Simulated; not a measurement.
# Timings for LiAgF4: PBE, HSE06 and more

The system is a crystal of composition LiAgF4. A run at the HSE06 level (6 atoms, 4×4×4 k mesh) needed 30 s, on 4 threads of an Intel Xeon 6975P-C (Granite Rapids).

Cell: 6 atoms, space group C2/m, edges of 4.600, 4.600 and 3.510 Å, angles of 96°, 96° and 87.2°, 12.24 Å³ per atom. Single points with forces, stress and bands on a path, computed with an electronic-structure code. Settings: no spin polarisation. Each run used 4 threads of an Intel Xeon 6975P-C (Granite Rapids).

| Method | Basis | k mesh | Gap (eV) | Pressure (GPa) | Largest force (eV/Å) | Wall time | Notes |
| --- | --- | --- | --- | --- | --- | --- | --- |
| PBE | PAW, 420 eV | 6×6×8 | 1.03 | 4.5 | 0.272 | 2.0 s |  |
| r²SCAN | PAW, 500 eV | 6×6×8 | 1.32 | 0.0 | 0.001 | 3.8 s |  |
| HF | PAW, 420 eV | 4×4×4 | 13.40 | −4.7 | 1.536 | 38 s | also fields on a grid |
| HSE06 | PAW, 420 eV | 4×4×4 | 2.91 | −0.4 | 0.436 | 30 s | also fields on a grid |
| PBE0 | PAW, 420 eV | 4×4×4 | 3.69 | −0.5 | 0.446 | 29 s | also fields on a grid |

With matching settings and hardware, PBE0 took about 0.76 times as long as HF. A ratio under one can come from fewer iterations or a quieter host.

Starting cell: 6 atoms, space group C2/m, edges of 4.720, 4.720 and 3.601 Å, angles of 96.8°, 96.8° and 86.6°, 13.17 Å³ per atom. Relaxations of cell and atoms, run with an electronic-structure code. Settings: a 6×6×6 k mesh; no spin polarisation. Hardware for each run: 4 threads of an Intel Xeon 6975P-C (Granite Rapids).

| Method | Basis | Relaxed volume (Å³/atom) | Gap (eV) | Wall time | Notes |
| --- | --- | --- | --- | --- | --- |
| LDA | PAW, 420 eV | 11.44 | 0.89 | 10 s |  |
| r²SCAN | PAW, 500 eV | 12.24 | 1.32 | 19 s | also fields on a grid |

No cost ratio is given, since the runs differ in settings.

The HSE06 run was launched with `dft run input.yaml --threads 4 --pin off --max-ram 5529MiB --backend cpu --events-out ev --progress --plain --runs-dir out`.

Each time is the wall time of a single run on a shared host, where other jobs can slow it. The program was a development build of December 2026, and later builds may differ in speed. Gaps are read on the k mesh, which can miss the band edges. The results hold for the settings shown, and need not be converged.
